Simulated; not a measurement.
What PBE and CCSDT(Q) cost for BSiHO

BSiHO has 4 atoms, and is taken here with a charge of +1 and with spin multiplicity 2. A run at the CCSDT(Q)/cc-pVDZ level (51 basis functions) finished in 3.0 min, on 1 thread of an Arm Neoverse V2.

Neighbour distances: B–Si 1.90 Å, B–O 1.31 Å, O–H 0.97 Å. Single points, computed with an electronic-structure code.

Method         Basis                       Energy (hartree)  Correlation energy (hartree)  Wall time  Hardware                                            Notes
BLYP           cc-pVDZ (51 functions)      −389.80691        –                             2.9 s      1 thread, Arm Neoverse V2                           unrestricted
PBE            cc-pVDZ (51 functions)      −389.55172        –                             2.8 s      1 thread, Arm Neoverse V2                           unrestricted
r²SCAN         cc-pVDZ (51 functions)      −389.73167        –                             8.5 s      1 thread, Arm Neoverse V2                           unrestricted
HF             cc-pVDZ (51 functions)      −388.76076        –                             1.9 s      1 thread, Arm Neoverse V2                           unrestricted
B3LYP          cc-pVDZ (51 functions)      −389.84100        –                             2.2 s      1 thread, Arm Neoverse V2                           unrestricted
PBE0           cc-pVDZ (51 functions)      −389.57951        –                             3.1 s      1 thread, Arm Neoverse V2                           unrestricted
ωB97M-V        cc-pVDZ (51 functions)      −389.77605        –                             11 s       1 thread, Arm Neoverse V2                           unrestricted
B2PLYP         cc-pVDZ (51 functions)      −389.60704        –                             4.9 s      1 thread, Arm Neoverse V2                           7 frozen orbitals; unrestricted
MP2            cc-pVDZ (51 functions)      −389.06132        −0.30428                      1.9 s      1 thread, Arm Neoverse V2                           7 frozen orbitals; restricted open-shell; density fitting; also forces
RPA@PBE        cc-pVDZ (51 functions)      −389.24769        −0.51480                      3.5 s      1 thread, Arm Neoverse V2                           7 frozen orbitals; unrestricted
MRCISD+Q(9,9)  cc-pVDZ (51 functions)      −389.10136        –                             36 s       1 thread, Arm Neoverse V2                           frozen core; restricted open-shell
CCSD(T)        cc-pVDZ (51 functions)      −389.10161        −0.34085                      12 s       1 thread, Arm Neoverse V2                           7 frozen orbitals; unrestricted
CCSD(T)        def2-TZVPP (118 functions)  −389.21671        −0.41437                      29 s       1 × NVIDIA H100 + 2 threads, AMD EPYC 7R13 (Zen 3)  7 frozen orbitals; unrestricted
CCSDT(Q)       cc-pVDZ (51 functions)      −389.10390        −0.34314                      3.0 min    1 thread, Arm Neoverse V2                           7 frozen orbitals; unrestricted

No ratio to PBE/cc-pVDZ is drawn for the higher levels, because of different hardware or settings or searches for a lower state. ⟨S²⟩ of the unrestricted determinant reaches 0.99, against 0.75 for a pure spin state. CCSDT(Q)/cc-pVDZ lies 2.29 millihartree below CCSD(T)/cc-pVDZ. The T1 diagnostic reaches 0.061, so coupled cluster is less dependable here than usual.

The CCSDT(Q)/cc-pVDZ run was launched with:
    dft run in.yaml --threads 1 --pin off --events-out ev --progress --plain --max-ram 2393MiB

Each time is the wall time of a single run on a host shared with other jobs, which makes it rough. Other jobs may have used the GPU too. The times of the program are those of a development build of December 2026. Unless noted, its times include a search for a lower state from other starts. The results hold for the settings shown, and need not be converged.
